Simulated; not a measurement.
# Timings for BSnNH2Br: HF and r²SCAN

BSnNH2Br (SMILES N[B]=[Sn][Br]) has 6 atoms, and is taken here as neutral and with spin multiplicity 2. A run at the r²SCAN-D4/def2-SVP level (96 basis functions) finished in 1.6 s, on 2 threads of an Intel Xeon 6975P-C (Granite Rapids). Every run below took under ten seconds.

Neighbour distances: Sn–Br 2.57 Å, B–Sn 2.22 Å, B–N 1.35 Å, N–H 1.01 Å. Single points, computed with an electronic-structure code. Settings: unrestricted. Each one ran with 2 threads of an Intel Xeon 6975P-C (Granite Rapids).

| Method | Basis | Energy (hartree) | Wall time | Notes |
| --- | --- | --- | --- | --- |
| r²SCAN-D4 | def2-SVP (96 functions) | −2868.94968 | 1.6 s | no search from other starts; core potential |
| HF | STO-3G (57 functions) | −8587.23456 | 1.5 s |  |

No cost ratio is given, since the runs differ in settings.

The r²SCAN-D4/def2-SVP run was launched with `dft run input.yaml --threads 2 --pin off --max-ram 4350MiB --events-out events.jsonl --progress --plain --runs-dir runs`.

Times are wall-clock times, each measured once on a shared host, where other jobs can slow it. The times of the program are those of a development build of December 2026. Unless noted, its times include a search for a lower state from other starts. The results hold for the settings shown, and need not be converged.
